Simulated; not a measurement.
# The cost of calculations on CuSi2NH6O

CuSi2NH6O (SMILES N[SiH]([Cu])O[SiH3]) has 11 atoms, and is taken here as neutral and with spin multiplicity 1. A run at the r²SCAN-D4/def2-SVP level (125 basis functions) needed 3.6 s, on 2 threads of an Arm Neoverse V2.

Neighbour distances include: Cu–Si 2.25 Å, Si–O 1.60 to 1.66 Å, Si–N 1.75 Å, Si–H 1.46 to 1.49 Å. Single points, computed with an electronic-structure code. Each run used 2 threads of an Arm Neoverse V2.

| Method | Basis | Energy (hartree) | HOMO–LUMO gap (eV) | Wall time | Notes |
| --- | --- | --- | --- | --- | --- |
| r²SCAN-D4 | def2-SVP (125 functions) | −2352.51357 | 2.82 | 3.6 s | no search from other starts |
| HF | STO-3G (52 functions) | −2322.60028 | – | 3.3 s |  |

No ratio is drawn from the two times, since the runs differ in settings.

The r²SCAN-D4/def2-SVP run was launched with `dft run input.yaml --threads 2 --pin off --max-ram 4350MiB --events-out events.jsonl --progress --plain --runs-dir runs`.

Each time is the wall time of a single run on a host shared with other jobs, which makes it rough. The times of the program are those of a development build of December 2026. Unless noted, its times include a search for a lower state from other starts. Results belong to these settings; their convergence is not shown here.
